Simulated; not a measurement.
# Timings for C4H5ClOS: r²SCAN, CCSD(T) and more

C4H5ClOS (SMILES S=C1COCC1Cl) has 12 atoms, and is taken here as neutral and with spin multiplicity 1. A run at the CCSD(T)/def2-SVP level (131 basis functions) finished in 18 s, on 4 threads of an Arm Neoverse V1.

Neighbour distances include: C–Cl 1.82 Å, C–S 1.63 Å, C–O 1.42 Å, C–C 1.52 to 1.53 Å. Single points, computed with an electronic-structure code. Each one ran with 4 threads of an Arm Neoverse V1.

| Method | Basis | Energy (hartree) | Correlation energy (hartree) | Wall time | Notes |
| --- | --- | --- | --- | --- | --- |
| MP2 | def2-TZVPP (309 functions) | −1087.58771 | −1.24533 | 9.3 s | 15 frozen orbitals |
| CCSD(T) | def2-SVP (131 functions) | −1086.85942 | −1.07578 | 18 s | 15 frozen orbitals |

No ratio is drawn from the two times, since the runs differ in settings.

Another geometry was used too. Neighbour distances include: C–Cl 1.78 Å, C–S 1.61 Å, C–O 1.41 Å, C–C 1.50 to 1.54 Å. Single point, computed with an electronic-structure code. Settings: def2-SVP (131 functions); no search from other starts. r²SCAN-D4 took 2.0 s on 4 threads of an Arm Neoverse V1. Result: energy −1088.38750 hartree.

The CCSD(T)/def2-SVP run was launched with `dft run input.yaml --threads 4 --pin off --max-ram 7830MiB --events-out events.jsonl --progress --plain --runs-dir runs`.

Times are wall-clock times, each measured once on a shared host, where other jobs can slow it. The times of the program are those of a development build of December 2026. Unless noted, its times include a search for a lower state from other starts. The results hold for the settings shown, and need not be converged.
